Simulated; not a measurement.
How long does CCSD(T) take for CH4BClSi?

CH4BClSi has 8 atoms, and is taken here as neutral and with spin multiplicity 1. A run at the CCSD(T)/def2-TZVPP level (202 basis functions) needed 75 s, on 2 threads of an Arm Neoverse V1. Every run below took under five minutes.

Neighbour distances include: Si–C 1.76 Å, B–Si 2.13 Å, B–C 1.45 Å, Cl–H 1.29 Å. No bond of normal length joins CH3BSi and HCl, which come within 2.31 Å. Single points, run with an electronic-structure code. Settings: def2-TZVPP (202 functions). Each run used 2 threads of an Arm Neoverse V1.

Method     Energy (hartree)  Correlation energy (hartree)  HOMO–LUMO gap (eV)  Wall time  Notes
PBE-D4     −814.61449        –                             –                   2.8 s
r²SCAN-D4  −814.94152        –                             –                   5.5 s
B3LYP-D4   −815.09750        –                             –                   7.0 s
PBE0-D4    −814.68722        –                             5.56                6.0 s
ωB97M-V    −814.96587        –                             –                   15 s
CCSD(T)    −813.94842        −0.65601                      –                   75 s       12 frozen orbitals

On like hardware and at like settings, r²SCAN-D4 took about 2.0 times as long as PBE-D4, ωB97M-V about 5.2 times and CCSD(T) about 27 times.

The CCSD(T) run was launched with:
    dft run in.yaml --threads 2 --pin off --events-out ev --progress --plain --max-ram 4352MiB

Each time is the wall time of a single run on a host shared with other jobs, which makes it rough. The times of the program are those of a development build of December 2026. Unless noted, its times include a search for a lower state from other starts. The results hold for the settings shown, and need not be converged.
